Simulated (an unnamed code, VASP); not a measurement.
# CeNi4Cl: results and run times by method

The system is a crystal of composition CeNi4Cl. A run at the HSE06 level (6 atoms, 3×3×3 k mesh) needed 42 s in the unnamed code, on 2 threads of an Arm Neoverse V2.

Cell: 6 atoms, space group F-43m, edges of 5.101 Å, angles of 60°, 15.64 Å³ per atom. Single point with forces, stress, DOS, Bader charges, populations and fields on a grid, run with the unnamed code. Settings: plane waves to 420 eV with PAW; a 3×3×3 k mesh; no spin polarisation. HSE06 took 42 s on 2 threads of an Arm Neoverse V2. Result: no gap, pressure −11.7 GPa, largest force 0.257 eV/Å.

The cell is the same as above. Single point with forces and stress, computed with VASP 6.6.1. Settings: plane waves to 600 eV with PAW (Ce, Cl, Ni); a 6×6×6 k mesh; no spin polarisation; PBE. Result: no gap, pressure −6.2 GPa, largest force 0.191 eV/Å.

The HSE06 run was launched with `dft run input.yaml --threads 2 --pin off --max-ram 5120MiB --backend cpu --events-out ev --progress --plain --runs-dir out`.

Each time is the wall time of a single run on a host shared with other jobs, which makes it rough. The unnamed code was a development build of December 2026, and later builds may differ in speed. The 3×3×3 mesh is coarse, and a denser one would cost more. Results belong to these settings; their convergence is not shown here.
